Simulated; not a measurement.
# What PBE and r²SCAN cost for Li2Bi2P2O9

The system is a periodic cell of composition Li2Bi2P2O9. A run at the r²SCAN level (30 atoms, 4×3×3 k mesh) needed 2.7 min, on 1 thread of an Intel Xeon Platinum 8488C (Sapphire Rapids). Every run below took under five minutes.

Cell: 30 atoms, space group P2_1, edges of 5.695, 9.311 and 7.896 Å, angles of 90°, 93° and 90°, 13.94 Å³ per atom. Single points with forces, stress, populations and field gradients, computed with an electronic-structure code. Settings: a 4×3×3 k mesh; no spin polarisation. Each one ran with 1 thread of an Intel Xeon Platinum 8488C (Sapphire Rapids).
- PBE (plane waves to 420 eV with PAW): 86 s; gap 3.57 eV, pressure 0.1 GPa, largest force 0.273 eV/Å
- r²SCAN (plane waves to 500 eV with PAW; also fields on a grid): 2.7 min; gap 4.03 eV, pressure −4.4 GPa, largest force 0.743 eV/Å

No ratio is drawn from the two times, since the runs differ in settings.

The r²SCAN run was launched with `dft run input.yaml --threads 1 --pin off --max-ram 2560MiB --backend cpu --events-out ev --progress --plain --runs-dir out`.

Times are wall-clock times, each measured once on a shared host, where other jobs can slow it. The times of the program are those of a development build of December 2026. Gaps are read on the k mesh, which can miss the band edges. Results belong to these settings; their convergence is not shown here.
